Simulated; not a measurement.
# The cost of calculations on C2H3LiMgSi

C2H3LiMgSi has 8 atoms, and is taken here as neutral and with spin multiplicity 1. A run at the r²SCAN-D4/def2-SVP level (88 basis functions) needed 1.9 s, on 2 threads of an Intel Xeon Platinum 8259CL (Cascade Lake). Every run below took under ten seconds.

Neighbour distances include: Mg–Si 2.42 Å, Si–C 1.90 Å, Mg–C 2.59 Å, Li–Si 2.55 Å. Single points, run with an electronic-structure code. Hardware for each run: 2 threads of an Intel Xeon Platinum 8259CL (Cascade Lake).
- r²SCAN-D4 (def2-SVP, 88 functions; no search from other starts): 1.9 s; energy −574.61485 hartree
- HF (STO-3G, 36 functions): 0.22 s; energy −566.44918 hartree

No ratio is drawn from the two times, since the runs differ in settings.

The r²SCAN-D4/def2-SVP run was launched with `dft run input.yaml --threads 2 --pin off --max-ram 4350MiB --events-out events.jsonl --progress --plain --runs-dir runs`.

Times are wall-clock times, each measured once on a host shared with other jobs, which makes it rough. The times of the program are those of a development build of December 2026. Unless noted, its times include a search for a lower state from other starts. The results hold for the settings shown, and need not be converged.
